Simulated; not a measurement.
# CH2AlSi: results and run times by method

CH2AlSi has 5 atoms, and is taken here as neutral and with spin multiplicity 2. A run at the CCSD(T)/def2-TZVPP level (143 basis functions) finished in 47 s, on 2 threads of an Arm Neoverse V1.

Neighbour distances: Al–Si 2.34 Å, Al–C 1.90 Å, C–H 1.09 Å. Single points, computed with an electronic-structure code. Settings: def2-TZVPP (143 functions); unrestricted. Each one ran with 2 threads of an Arm Neoverse V1.

| Method | Energy (hartree) | Correlation energy (hartree) | Wall time | Notes |
| --- | --- | --- | --- | --- |
| PBE-D4 | −570.78870 | – | 15 s |  |
| r²SCAN-D4 | −571.04245 | – | 41 s |  |
| B3LYP-D4 | −571.16682 | – | 19 s |  |
| PBE0-D4 | −570.83627 | – | 18 s |  |
| ωB97M-V | −571.05216 | – | 71 s |  |
| CCSD(T) | −570.13720 | −0.33594 | 47 s | 11 frozen orbitals |

No ratio to PBE-D4 is drawn for the higher levels, because of different settings or searches for a lower state. ⟨S²⟩ of the unrestricted determinant reaches 1.75, against 0.75 for a pure spin state.

The CCSD(T) run was launched with `dft run in.yaml --threads 2 --pin off --events-out ev --progress --plain --max-ram 4352MiB`.

Each time is the wall time of a single run on a host shared with other jobs, which makes it rough. The times of the program are those of a development build of December 2026. Unless noted, its times include a search for a lower state from other starts. The results hold for the settings shown, and need not be converged.
